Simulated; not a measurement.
# Timings for GaGeNH5F: PBE-QIDH and RPA@HF

GaGeNH5F (SMILES [NH2][Ga]([F])[GeH3]) has 9 atoms, and is taken here as neutral and with spin multiplicity 3, which need not be its ground state. A run at the RPA@HF/x2c-TZVPPall level (228 basis functions) needed 51 s, on 4 threads of an Arm Neoverse V2.

Neighbour distances include: Ga–Ge 2.42 Å, Ga–F 1.77 Å, Ga–N 1.80 Å, Ge–H 1.54 Å. Single points, run with an electronic-structure code. Settings: unrestricted. Each run used 4 threads of an Arm Neoverse V2.
- PBE-QIDH (aug-cc-pVTZ, 325 functions; 20 frozen orbitals; also forces): 2.1 min; energy −4158.09488 hartree
- RPA@HF (x2c-TZVPPall, 228 functions; 20 frozen orbitals): 51 s; energy −4197.26303 hartree, correlation energy −1.06525 hartree

No cost ratio is given, since the runs differ in settings.

The RPA@HF/x2c-TZVPPall run was launched with `dft run in.yaml --threads 4 --pin off --events-out ev --progress --plain --max-ram 10444MiB`.

Each time is the wall time of a single run on a shared host, where other jobs can slow it. The times of the program are those of a development build of December 2026. Unless noted, its times include a search for a lower state from other starts. Results belong to these settings; their convergence is not shown here.
